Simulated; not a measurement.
# Ge15CS32 at 2 levels of theory: results, times and hardware

The system is a slab of composition Ge15CS32. A run at the HSE06 level (48 atoms, 1×1×1 k mesh) finished in 15 min, on 7 threads of an Arm Neoverse V2.

Starting cell: 48 atoms, edges of 13.580, 13.580 and 18.000 Å, angles of 90°, 90° and 120°. Relaxation of the atoms, run with an electronic-structure code. Further output: populations. Settings: plane waves to 420 eV with PAW; a 1×1×1 k mesh; no spin polarisation. PBEsol took 2.8 min on 7 threads of an Arm Neoverse V2. Result: gap 0.37 eV.

Cell: 48 atoms, edges of 13.580, 13.580 and 18.000 Å, angles of 90°, 90° and 120°. Its atoms' positions may differ from those above. Single point with forces, populations and analysis of states, run with an electronic-structure code. Settings: plane waves to 420 eV with PAW; a 1×1×1 k mesh; no spin polarisation. HSE06 took 15 min on 7 threads of an Arm Neoverse V2. Result: gap 1.13 eV, largest force 0.405 eV/Å.

The HSE06 run was launched with `dft run in.yaml --threads 7 --pin off --max-ram 13300MiB --runs-dir r --events-out ev --progress --plain`.

Times are wall-clock times, each measured once on a shared host, where other jobs can slow it. The program was a development build of December 2026, and later builds may differ in speed. Gaps lie between the cell's highest filled and lowest empty level on the k mesh. The results hold for the settings shown, and need not be converged.
